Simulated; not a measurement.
# What LDA and CCSD(T) cost for CH5InO2

CH5InO2 (SMILES C[O][InH][OH]) has 9 atoms, and is taken here as neutral and with spin multiplicity 1. A run at the CCSD(T)/def2-TZVPP level (213 basis functions) finished in 1.8 min, on 4 threads of an Arm Neoverse V2.

Neighbour distances include: In–O 1.97 to 1.98 Å, C–O 1.40 Å, In–H 1.69 Å, O–H 0.96 Å. Single points, computed with an electronic-structure code. Settings: core potential. Each one ran with 4 threads of an Arm Neoverse V2.

| Method | Basis | Energy (hartree) | Correlation energy (hartree) | HOMO–LUMO gap (eV) | Dipole (D) | Wall time | Notes |
| --- | --- | --- | --- | --- | --- | --- | --- |
| LDA | def2-TZVPP (213 functions) | −380.00253 | – | 4.00 | – | 0.95 s |  |
| BLYP-D4 | def2-TZVPP (213 functions) | −381.70922 | – | 3.97 | – | 1.8 s |  |
| B97M-V | def2-TZVPP (213 functions) | −381.74283 | – | 4.54 | – | 7.0 s |  |
| r²SCAN-D4 | def2-TZVPP (213 functions) | −381.75989 | – | 4.65 | 1.75 | 3.4 s | also forces |
| HSE06-D4 | def2-TZVPP (213 functions) | −381.56582 | – | 5.61 | – | 2.1 s |  |
| PBE0-D4 | def2-TZVPP (213 functions) | −381.57675 | – | 6.37 | – | 2.1 s |  |
| ωB97X-V | def2-TZVPP (213 functions) | −381.70240 | – | 10.56 | – | 5.5 s |  |
| PBE-QIDH | def2-TZVPP (213 functions) | −381.34359 | – | – | – | 4.0 s | 7 frozen orbitals |
| MP2 | def2-QZVPP (403 functions) | −381.00296 | −1.19156 | – | – | 13 s | 7 frozen orbitals |
| RPA@PBE | def2-TZVPP (213 functions) | −381.19049 | −1.45647 | – | – | 5.5 s | 7 frozen orbitals |
| CCSD(T) | def2-TZVPP (213 functions) | −380.79708 | −0.99719 | – | – | 1.8 min | 7 frozen orbitals |

On like hardware and at like settings, PBE-QIDH/def2-TZVPP took about 2.3 times as long as BLYP-D4/def2-TZVPP, RPA@PBE/def2-TZVPP about 3.1 times and CCSD(T)/def2-TZVPP about 63 times. No ratio to BLYP-D4/def2-TZVPP is drawn for r²SCAN-D4/def2-TZVPP or MP2/def2-QZVPP, since the runs differ in settings.

The CCSD(T)/def2-TZVPP run was launched with `dft run in.yaml --threads 4 --pin off --events-out ev --progress --plain --max-ram 10444MiB`.

Each time is the wall time of a single run on a host shared with other jobs, which makes it rough. The times of the program are those of a development build of December 2026. Unless noted, its times include a search for a lower state from other starts. The results hold for the settings shown, and need not be converged.
